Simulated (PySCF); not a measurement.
# How long does PBE0 take for C3H4S2?

C3H4S2 (SMILES S=CC=CS) has 9 atoms, and is taken here as neutral and with spin multiplicity 1. An NMR calculation at the PBE0/pcSseg-1 level (119 basis functions) finished in 6.6 s in PySCF, on 1 thread of an Arm Neoverse V2. Every run below took under ten seconds.

Neighbour distances: C–S 1.64 to 1.74 Å, C–C 1.36 to 1.44 Å, S–H 1.35 Å, C–H 1.09 to 1.10 Å. NMR calculation, computed with PySCF 2.14.0 (with in-house routines). Settings: pcSseg-1 (119 functions); density fitting. PBE0 took 6.6 s on 1 thread of an Arm Neoverse V2. Result: mean C shielding 11.2 ppm, mean H shielding 23.80 ppm, HOMO–LUMO gap 3.64 eV.

Another geometry was used too. Neighbour distances: C–S 1.63 to 1.74 Å, C–C 1.35 to 1.42 Å, S–H 1.33 Å, C–H 1.08 to 1.09 Å. NMR calculation, computed with PySCF 2.14.0 (with in-house routines). Settings: pcSseg-1 (119 functions); density fitting; continuum solvent, tetrahydrofuran. B3LYP took 6.3 s on 1 thread of an Arm Neoverse V1. Result: mean C shielding −3.3 ppm, mean H shielding 24.34 ppm, HOMO–LUMO gap 3.51 eV.

Times are wall-clock times, each measured once on a host shared with other jobs, which makes it rough. The results hold for the settings shown, and need not be converged.
